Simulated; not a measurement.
# Timings for CH5GaOTe: HF and r²SCAN

CH5GaOTe (SMILES [OH][GaH-]1[CH2][TeH+]1) has 9 atoms, and is taken here as neutral and with spin multiplicity 1. A run at the r²SCAN-D4/def2-SVP level (111 basis functions) took 2.1 s, on 2 threads of an Arm Neoverse V2.

Neighbour distances include: Ga–Te 3.05 Å, C–Te 2.20 Å, Ga–O 1.70 Å, Ga–C 2.00 Å. Single points, computed with an electronic-structure code. Each run used 2 threads of an Arm Neoverse V2.

| Method | Basis | Energy (hartree) | Wall time | Notes |
| --- | --- | --- | --- | --- |
| r²SCAN-D4 | def2-SVP (111 functions) | −2308.90789 | 2.1 s | no search from other starts; core potential |
| HF | STO-3G (60 functions) | −8562.16512 | 0.54 s |  |

No ratio is drawn from the two times, since the runs differ in settings.

The r²SCAN-D4/def2-SVP run was launched with `dft run input.yaml --threads 2 --pin off --max-ram 4350MiB --events-out events.jsonl --progress --plain --runs-dir runs`.

Times are wall-clock times, each measured once on a host shared with other jobs, which makes it rough. The program was a development build of December 2026, and later builds may differ in speed. Unless noted, its times include a search for a lower state from other starts. Results belong to these settings; their convergence is not shown here.
